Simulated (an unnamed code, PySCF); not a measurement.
# C3H8Ge: results and run times by method

C3H8Ge (SMILES C=C[CH2][GeH3]) has 12 atoms, and is taken here as neutral and with spin multiplicity 1. A run at the CCSD(T)/def2-TZVPP level (253 basis functions) needed 94 s in the unnamed code, on 4 threads of an Intel Xeon Platinum 8488C (Sapphire Rapids).

Neighbour distances: Ge–C 1.97 Å, C–C 1.33 to 1.48 Å, Ge–H 1.54 Å, C–H 1.08 to 1.09 Å. Single points, run with the unnamed code. Each run used 4 threads of an Intel Xeon Platinum 8488C (Sapphire Rapids).

| Method | Basis | Energy (hartree) | Correlation energy (hartree) | HOMO–LUMO gap (eV) | Dipole (D) | Wall time | Notes |
| --- | --- | --- | --- | --- | --- | --- | --- |
| LDA | def2-TZVPP (253 functions) | −2191.83942 | – | 5.10 | – | 0.90 s |  |
| revPBE-D4 | def2-TZVPP (253 functions) | −2195.97477 | – | 5.18 | – | 1.4 s |  |
| B97M-V | def2-TZVPP (253 functions) | −2195.76556 | – | 5.63 | – | 5.0 s |  |
| r²SCAN-D4 | def2-TZVPP (253 functions) | −2196.06196 | – | 5.58 | 0.52 | 2.8 s | also forces |
| HSE06-D4 | def2-TZVPP (253 functions) | −2195.73186 | – | 6.44 | – | 2.4 s |  |
| PBE0-D4 | def2-TZVPP (253 functions) | −2195.73970 | – | 7.22 | – | 2.1 s |  |
| r²SCAN0-D4 | def2-TZVPP (253 functions) | −2196.03330 | – | 7.48 | – | 3.0 s |  |
| B2PLYP | def2-TZVPP (253 functions) | −2195.66115 | – | – | – | 3.8 s | 12 frozen orbitals |
| MP2 | def2-QZVPP (500 functions) | −2194.75398 | −1.06445 | – | – | 19 s | 12 frozen orbitals |
| RPA@PBE | def2-TZVPP (253 functions) | −2194.86923 | −1.28375 | – | – | 3.5 s | 12 frozen orbitals |
| CCSD(T) | def2-TZVPP (253 functions) | −2194.48523 | −0.84324 | – | – | 94 s | 12 frozen orbitals |

At the same numerical settings on the same kind of machine, B2PLYP/def2-TZVPP took about 2.8 times as long as revPBE-D4/def2-TZVPP, RPA@PBE/def2-TZVPP about 2.6 times and CCSD(T)/def2-TZVPP about 70 times. No ratio to revPBE-D4/def2-TZVPP is drawn for r²SCAN-D4/def2-TZVPP or MP2/def2-QZVPP, since the runs differ in settings.

Another geometry was used too. Neighbour distances: Ge–C 1.98 Å, C–C 1.32 to 1.49 Å, Ge–H 1.49 to 1.50 Å, C–H 1.08 to 1.09 Å. TDDFT calculations with polarisability, computed with PySCF 2.14.0 (with in-house routines). Settings: density fitting.

| Method | Basis | Lowest singlet excitation (eV) | HOMO–LUMO gap (eV) | Notes |
| --- | --- | --- | --- | --- |
| KT2 | aug-cc-pVDZ (177 functions) | 5.66 | 5.17 | 6 singlets and 2 triplets; continuum solvent, acetonitrile |
| PBE0 | def2-SVPD (162 functions) | 6.62 | 7.27 | 6 singlets and 2 triplets |

The CCSD(T)/def2-TZVPP run was launched with `dft run in.yaml --threads 4 --pin off --events-out ev --progress --plain --max-ram 10444MiB`.

Each time is the wall time of a single run on a shared host, where other jobs can slow it. The times of the unnamed code are those of a development build of December 2026. Unless noted, its times include a search for a lower state from other starts. Results belong to these settings; their convergence is not shown here.
